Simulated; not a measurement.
# What r²SCAN and CCSD(T) cost for CHSSi

CHSSi (SMILES C1=[Si]S1) has 4 atoms, and is taken here as neutral and with spin multiplicity 2. A run at the CCSD(T)/def2-TZVP level (111 basis functions) finished in 15 s, on 1 thread of an Intel Xeon 6975P-C (Granite Rapids).

Neighbour distances: Si–S 2.28 Å, C–S 1.74 Å, Si–C 1.77 Å, C–H 1.09 Å. Single points, computed with an electronic-structure code. Settings: unrestricted. Each one ran with 1 thread of an Intel Xeon 6975P-C (Granite Rapids).
- PBE0 (def2-TZVPD, 135 functions; also forces): 4.8 s; energy −726.05462 hartree, dipole 1.00 D
- CCSD(T) (def2-TZVP, 111 functions; 11 frozen orbitals): 15 s; energy −725.34520 hartree, correlation energy −0.46247 hartree

No cost ratio is given, since the runs differ in settings.

Another geometry was used too. Neighbour distances: Si–S 2.44 Å, C–S 1.72 Å, Si–C 1.80 Å, C–H 1.08 Å. Single point, run with an electronic-structure code. Settings: def2-SVP (55 functions); unrestricted; no search from other starts. r²SCAN-D4 took 1.3 s on 1 thread of an Intel Xeon 6975P-C (Granite Rapids). Result: energy −725.99943 hartree.

The CCSD(T)/def2-TZVP run was launched with `dft run input.yaml --threads 1 --pin off --max-ram 2610MiB --events-out events.jsonl --progress --plain --runs-dir runs`.

Times are wall-clock times, each measured once on a shared host, where other jobs can slow it. The program was a development build of December 2026, and later builds may differ in speed. Unless noted, its times include a search for a lower state from other starts. The results hold for the settings shown, and need not be converged.
